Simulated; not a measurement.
Timings for Zn32O32F: PBEsol and HSE06

The system is a supercell of composition Zn32O32F with a charge of −1 per cell. A run at the HSE06 level (65 atoms, 1×1×1 shifted k mesh) finished in 16 s, on one NVIDIA GB200 GPU and 8 threads of an Arm Neoverse V2. Every run below took under a minute.

Cell: 65 atoms, edges of 9.097 Å, angles of 90°, 11.58 Å³ per atom. Single point with forces, populations and analysis of states, computed with an electronic-structure code. Settings: plane waves to 420 eV with PAW; a 1×1×1 shifted k mesh; no spin polarisation; symmetry off. HSE06 took 16 s on one NVIDIA GB200 GPU and 8 threads of an Arm Neoverse V2. Result: gap 3.27 eV, largest force 0.117 eV/Å.

Starting cell: 65 atoms, edges of 9.097 Å, angles of 90°, 11.58 Å³ per atom. Its atoms' positions may differ from those above. Relaxation of the atoms, computed with an electronic-structure code. Further output: populations. Settings: plane waves to 420 eV with PAW; a 1×1×1 shifted k mesh; no spin polarisation; symmetry off. PBEsol took 4.9 s on one NVIDIA GB200 GPU and 8 threads of an Arm Neoverse V2. Result: gap 1.78 eV.

The HSE06 run was launched with:
    dft run in.yaml --threads 8 --pin off --max-ram 118750MiB --runs-dir r --events-out ev --progress --plain --backend cuda --devices 0, --max-vram 170GiB

Each time is the wall time of a single run on a shared host, where other jobs can slow it. Other jobs may have used the GPU too. The program was a development build of December 2026, and later builds may differ in speed. Gaps lie between the cell's highest filled and lowest empty level on the k mesh. Results belong to these settings; their convergence is not shown here.
